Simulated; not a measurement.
# How long does CCSD(T) take for C3H6Si?

C3H6Si has 10 atoms, and is taken here as neutral and with spin multiplicity 1. A run at the CCSD(T)/def2-TZVPP level (219 basis functions) needed 71 s, on 2 threads of an Arm Neoverse V2. Every run below took under five minutes.

Neighbour distances: Si–C 1.85 to 2.29 Å, C–C 1.34 to 1.52 Å, Si–H 1.49 Å, C–H 1.08 to 1.09 Å. Single points, computed with an electronic-structure code. Each run used 2 threads of an Arm Neoverse V2.

| Method | Basis | Energy (hartree) | Correlation energy (hartree) | HOMO–LUMO gap (eV) | Dipole (D) | Wall time | Notes |
| --- | --- | --- | --- | --- | --- | --- | --- |
| BLYP-D4 | def2-TZVPP (219 functions) | −407.37552 | – | 5.38 | – | 2.4 s |  |
| revPBE-D4 | def2-TZVPP (219 functions) | −407.35527 | – | 5.43 | – | 2.4 s |  |
| B97M-V | def2-TZVPP (219 functions) | −407.35823 | – | 5.89 | – | 11 s |  |
| r²SCAN-D4 | def2-TZVPP (219 functions) | −407.32618 | – | 5.83 | 0.68 | 6.0 s | also forces |
| HSE06-D4 | def2-TZVPP (219 functions) | −407.14977 | – | 6.76 | – | 3.3 s |  |
| PBE0-D4 | def2-TZVPP (219 functions) | −407.16409 | – | 7.54 | – | 3.2 s |  |
| r²SCANh-D4 | def2-TZVPP (219 functions) | −407.32039 | – | 6.62 | – | 6.0 s |  |
| PBE-QIDH | def2-TZVPP (219 functions) | −407.05416 | – | – | – | 6.5 s | 8 frozen orbitals |
| MP2 | def2-QZVPP (421 functions) | −406.70058 | −0.64803 | – | – | 22 s | 8 frozen orbitals |
| RPA@PBE | def2-TZVPP (219 functions) | −407.03673 | −1.04259 | – | – | 5.5 s | 8 frozen orbitals |
| CCSD(T) | def2-TZVPP (219 functions) | −406.71624 | −0.67791 | – | – | 71 s | 8 frozen orbitals |

With matching settings and hardware, PBE-QIDH/def2-TZVPP took about 2.7 times as long as BLYP-D4/def2-TZVPP, RPA@PBE/def2-TZVPP about 2.3 times and CCSD(T)/def2-TZVPP about 29 times. No ratio to BLYP-D4/def2-TZVPP is drawn for r²SCAN-D4/def2-TZVPP or MP2/def2-QZVPP, since the runs differ in settings.

The CCSD(T)/def2-TZVPP run was launched with `dft run in.yaml --threads 2 --pin off --events-out ev --progress --plain --max-ram 4352MiB`.

Each time is the wall time of a single run on a host shared with other jobs, which makes it rough. The program was a development build of December 2026, and later builds may differ in speed. Unless noted, its times include a search for a lower state from other starts. The results hold for the settings shown, and need not be converged.
